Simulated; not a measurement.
# Rb2Hf2SnN2 at 2 levels of theory: results, times and hardware

The system is a crystal of composition Rb2Hf2SnN2. A run at the r²SCAN level (7 atoms, 10×10×4 k mesh) finished in 87 s, on 1 thread of an Intel Xeon 6975P-C (Granite Rapids).

Starting cell: 7 atoms, space group C2/m, edges of 7.390, 7.390 and 7.761 Å, angles of 95.4°, 95.4° and 27.2°, 27.51 Å³ per atom. Relaxation of cell and atoms, run with an electronic-structure code. Settings: plane waves to 420 eV with PAW; a 10×10×4 k mesh; no spin polarisation. PBE took 1.7 min on 3 threads of an Intel Xeon 6975P-C (Granite Rapids). Result: relaxed volume 27.51 Å³/atom, no gap.

The cell is the same as at the start above. Single point with forces and stress, run with an electronic-structure code. Settings: plane waves to 500 eV with PAW; a 10×10×4 k mesh; no spin polarisation. r²SCAN took 87 s on 1 thread of an Intel Xeon 6975P-C (Granite Rapids). Result: no gap, pressure −1.3 GPa, largest force 0.187 eV/Å.

The r²SCAN run was launched with `dft run input.yaml --threads 1 --pin off --max-ram 2560MiB --backend cpu --events-out ev --progress --plain --runs-dir out`.

Each time is the wall time of a single run on a host shared with other jobs, which makes it rough. The times of the program are those of a development build of December 2026. The results hold for the settings shown, and need not be converged.
